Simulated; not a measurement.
# Ga3H6: results and run times by method

Ga3H6 has 9 atoms, and is taken here with a charge of +1 and with spin multiplicity 3, which need not be its ground state. A run at the PBE0-D4/def2-TZVP level (180 basis functions) needed 8.0 s, on 4 threads of an Arm Neoverse V1. Every run below took under a minute.

Neighbour distances: Ga–Ga 2.44 to 2.99 Å, Ga–H 1.54 to 1.87 Å. Single points, run with an electronic-structure code. Settings: def2-TZVP (180 functions); unrestricted; no search from other starts. Each run used 4 threads of an Arm Neoverse V1.

| Method | Energy (hartree) | Wall time | Notes |
| --- | --- | --- | --- |
| PBE-D4 | −5776.87834 | 4.1 s | started from an earlier run |
| r²SCAN-D4 | −5777.72907 | 12 s | started from an earlier run |
| PBE0-D4 | −5776.99686 | 8.0 s |  |

No ratio to PBE-D4 is drawn for r²SCAN-D4 or PBE0-D4, because of different settings or a start from an earlier run.

The PBE0-D4 run was launched with `dft run in.yaml --threads 4 --pin off --events-out ev --progress --plain --max-ram 3916MiB`.

Each time is the wall time of a single run on a host shared with other jobs, which makes it rough. The times of the program are those of a development build of December 2026. Results belong to these settings; their convergence is not shown here.
